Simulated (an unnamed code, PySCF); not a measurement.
# Timings for C4H3F3S: r²SCAN and more

C4H3F3S (SMILES FC(F)=C(F)CC=S) has 11 atoms, and is taken here as neutral and with spin multiplicity 1.

Neighbour distances: C–S 1.61 Å, C–F 1.32 to 1.35 Å, C–C 1.33 to 1.50 Å, C–H 1.09 to 1.10 Å. Single points, computed with the unnamed code. Each one ran with 4 threads of an Arm Neoverse V1.

| Method | Basis | Energy (hartree) | Wall time | Notes |
| --- | --- | --- | --- | --- |
| r²SCAN-D4 | def2-SVP (131 functions) | −851.16876 | 1.9 s | no search from other starts |
| HF | STO-3G (47 functions) | −838.56319 | 0.18 s |  |

No cost ratio is given, since the runs differ in settings.

Neighbour distances: C–S 1.61 Å, C–F 1.32 to 1.35 Å, C–C 1.33 to 1.50 Å, C–H 1.09 to 1.10 Å. NMR calculation with field gradients and a triplet excitation, computed with PySCF 2.14.0 (with in-house routines). Settings: pcSseg-1 (158 functions); density fitting. PBE0 result: mean C shielding 32.0 ppm, mean H shielding 25.21 ppm, HOMO–LUMO gap 4.22 eV.

The r²SCAN-D4/def2-SVP run was launched with `dft run input.yaml --threads 4 --pin off --max-ram 7830MiB --events-out events.jsonl --progress --plain --runs-dir runs`.

Times are wall-clock times, each measured once on a host shared with other jobs, which makes it rough. The unnamed code was a development build of December 2026, and later builds may differ in speed. Unless noted, its times include a search for a lower state from other starts. Results belong to these settings; their convergence is not shown here.
